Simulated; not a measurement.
# What PBE and MP2 cost for Ti2Se4

Ti2Se4 has 6 atoms, and is taken here as neutral and with spin multiplicity 3, which need not be its ground state. A run at the MP2/def2-TZVP level (282 basis functions) took 69 s, on 4 threads of an Intel Xeon Platinum 8488C (Sapphire Rapids), building on an earlier run.

Neighbour distances: Se–Se 2.37 Å, Ti–Se 2.41 to 2.43 Å, Ti–Ti 2.80 Å. Single points, computed with an electronic-structure code. Settings: def2-TZVP (282 functions); unrestricted; no search from other starts; started from an earlier run. Hardware for each run: 4 threads of an Intel Xeon Platinum 8488C (Sapphire Rapids).

| Method | Energy (hartree) | Correlation energy (hartree) | Wall time | Notes |
| --- | --- | --- | --- | --- |
| PBE-D4 | −11303.55444 | – | 12 s |  |
| r²SCAN-D4 | −11305.30520 | – | 1.8 min |  |
| HF | −11296.43434 | – | 37 s |  |
| PBE0-D4 | −11303.85861 | – | 54 s |  |
| r²SCANh-D4 | −11305.25951 | – | 1.8 min |  |
| B2PLYP | −11303.51074 | – | 59 s | 46 frozen orbitals |
| MP2 | −11298.16816 | −1.73382 | 69 s | 46 frozen orbitals |

No ratio to PBE-D4 is drawn for the higher levels, because of a start from an earlier run.

The MP2 run was launched with `dft run in.yaml --threads 4 --pin off --events-out ev --progress --plain --max-ram 8704MiB`.

Times are wall-clock times, each measured once on a shared host, where other jobs can slow it. The times of the program are those of a development build of December 2026. Results belong to these settings; their convergence is not shown here.
